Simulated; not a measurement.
# Timings for Sr8Sn8O25: PBEsol and HSE06

The system is a supercell of composition Sr8Sn8O25 with a charge of −1 per cell. A run at the HSE06 level (41 atoms, 1×1×1 shifted k mesh) needed 4.3 min, on 7 threads of an Arm Neoverse V2. Every run below took under five minutes.

Starting cell: 41 atoms, edges of 8.117 Å, angles of 90°, 13.04 Å³ per atom. Relaxation of the atoms, run with an electronic-structure code. Further output: populations. Settings: plane waves to 420 eV with PAW; a 1×1×1 shifted k mesh; spin-polarised; symmetry off. PBEsol took 3.8 min on 7 threads of an Arm Neoverse V2. Result: gap 1.20 eV, net moment 1.00 μB.

Cell: 41 atoms, edges of 8.117 Å, angles of 90°, 13.04 Å³ per atom. Its atoms' positions may differ from those above. Single point with forces, populations and analysis of states, run with an electronic-structure code. Settings: plane waves to 420 eV with PAW; a 1×1×1 shifted k mesh; spin-polarised; symmetry off. HSE06 took 4.3 min on 7 threads of an Arm Neoverse V2. Result: gap 3.26 eV, largest force 0.469 eV/Å, net moment 1.00 μB.

The HSE06 run was launched with `dft run in.yaml --threads 7 --pin off --max-ram 13300MiB --runs-dir r --events-out ev --progress --plain`.

Each time is the wall time of a single run on a host shared with other jobs, which makes it rough. The times of the program are those of a development build of December 2026. With spin, its times can include a search for a lower state. Gaps lie between the cell's highest filled and lowest empty level on the k mesh. The 1×1×1 mesh is coarse, and a denser one would cost more. The results hold for the settings shown, and need not be converged.
